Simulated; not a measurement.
# The cost of calculations on C6H3O5SW

C6H3O5SW has 16 atoms, and is taken here with a charge of −1 and with spin multiplicity 1. A run at the RPA@PBE/def2-SVPD level (321 basis functions) took 43 s, on 4 threads of an Arm Neoverse V2, building on an earlier run. Every run below took under a minute.

Neighbour distances include: W–S 2.62 Å, W–C 1.99 to 2.06 Å, C–S 1.83 Å, C–O 1.16 to 1.17 Å. Single points, run with an electronic-structure code. Settings: no search from other starts; core potential; started from an earlier run. Each run used 4 threads of an Arm Neoverse V2.

| Method | Basis | Energy (hartree) | Correlation energy (hartree) | HOMO–LUMO gap (eV) | Wall time | Notes |
| --- | --- | --- | --- | --- | --- | --- |
| PBE-D4 | def2-SVPD (321 functions) | −1070.80599 | – | 1.77 | 11 s |  |
| r²SCAN-D4 | def2-TZVPD (538 functions) | −1072.08816 | – | 2.08 | 42 s | also forces |
| PBE0-D4 | def2-SVPD (321 functions) | −1070.73439 | – | 3.47 | 18 s |  |
| MP2 | def2-SVPD (321 functions) | −1069.11605 | −2.34904 | – | 22 s | 16 frozen orbitals |
| RPA@PBE | def2-SVPD (321 functions) | −1069.98322 | −3.37821 | – | 43 s | 16 frozen orbitals |

No ratio to PBE-D4/def2-SVPD is drawn for the higher levels, because of different settings or a start from an earlier run.

The RPA@PBE/def2-SVPD run was launched with `dft run in.yaml --threads 4 --pin off --events-out ev --progress --plain --max-ram 6963MiB`.

Times are wall-clock times, each measured once on a shared host, where other jobs can slow it. The times of the program are those of a development build of December 2026. The results hold for the settings shown, and need not be converged.
